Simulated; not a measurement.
# What r²SCAN and ωB97X-V cost for C2H11GeNSi

C2H11GeNSi (SMILES C[SiH](C)[NH][GeH3]) has 16 atoms, and is taken here as neutral and with spin multiplicity 3, which need not be its ground state. A run at the ωB97X-V/def2-TZVP level (244 basis functions) finished in 27 s, on 4 threads of an Arm Neoverse V1.

Neighbour distances include: Ge–N 1.81 Å, Si–N 1.74 Å, Si–C 1.90 Å, Ge–H 1.50 Å. Single point, run with an electronic-structure code. Settings: def2-SVP (147 functions); unrestricted; no search from other starts. r²SCAN-D4 took 4.8 s on 4 threads of an Arm Neoverse V1. Result: energy −2503.34450 hartree.

Another geometry was used too. Neighbour distances include: Ge–N 1.85 Å, Si–N 1.67 Å, Si–C 1.82 to 1.93 Å, Ge–H 1.54 to 1.56 Å. The geometry need not be a minimum. Single point, run with an electronic-structure code. Settings: def2-TZVP (244 functions); restricted open-shell. ωB97X-V took 27 s on 4 threads of an Arm Neoverse V1. Result: energy −2503.66880 hartree.

The ωB97X-V/def2-TZVP run was launched with `dft run in.yaml --threads 4 --pin off --events-out ev --progress --plain --max-ram 11315MiB`.

Times are wall-clock times, each measured once on a shared host, where other jobs can slow it. The program was a development build of December 2026, and later builds may differ in speed. Unless noted, its times include a search for a lower state from other starts. The results hold for the settings shown, and need not be converged.
